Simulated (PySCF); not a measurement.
# What KT3 and PBE0 cost for C7H12PSi

C7H12PSi (SMILES CCc1[p-]cc([SiH3])c1C) has 21 atoms, and is taken here with a charge of −1 and with spin multiplicity 1. An NMR calculation at the PBE0/pcSseg-1 level (227 basis functions) took 44 s in PySCF, on 1 thread of an Arm Neoverse V1.

Neighbour distances include: C–P 1.75 to 1.78 Å, Si–C 1.84 Å, C–C 1.40 to 1.53 Å, Si–H 1.51 Å. NMR calculations, computed with PySCF 2.14.0 (with in-house routines). Settings: pcSseg-1 (227 functions); density fitting. Hardware for each run: 1 thread of an Arm Neoverse V1.
- KT3: 70 s; mean C shielding 101.9 ppm, mean H shielding 28.42 ppm, HOMO–LUMO gap 3.69 eV
- PBE0 (continuum solvent, dichloromethane): 44 s; mean C shielding 96.1 ppm, mean H shielding 28.23 ppm, HOMO–LUMO gap 5.69 eV

No ratio is drawn from the two times, since the runs differ in settings.

Times are wall-clock times, each measured once on a host shared with other jobs, which makes it rough. The results hold for the settings shown, and need not be converged.
